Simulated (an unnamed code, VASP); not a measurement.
The cost of calculations on Sn7GeO16

The system is a periodic cell of composition Sn7GeO16. A run at the HSE06 level (72 atoms, 1×1×1 k mesh) took 9.9 min in the unnamed code, on 7 threads of an Arm Neoverse V2.

Cell: 72 atoms, space group P2, edges of 9.460, 9.480 and 9.490 Å, angles of 90°, 11.82 Å³ per atom. Single point with forces, populations and analysis of states, run with the unnamed code. Settings: plane waves to 420 eV with PAW; a 1×1×1 k mesh; no spin polarisation. HSE06 took 9.9 min on 7 threads of an Arm Neoverse V2. Result: gap 2.76 eV, largest force 0.113 eV/Å.

The cell is the same as above. Single point with forces, stress and fields on a grid, run with VASP 6.6.1. Settings: plane waves to 600 eV with PAW (Ge_d, O, Sn_d); a 1×1×1 shifted k mesh; no spin polarisation; PBEsol. Result: gap 3.89 eV, pressure 0.4 GPa, largest force 0.050 eV/Å.

Each time is the wall time of a single run on a host shared with other jobs, which makes it rough. The times of the unnamed code are those of a development build of December 2026. Gaps are read on the k mesh, which can miss the band edges. The results hold for the settings shown, and need not be converged.
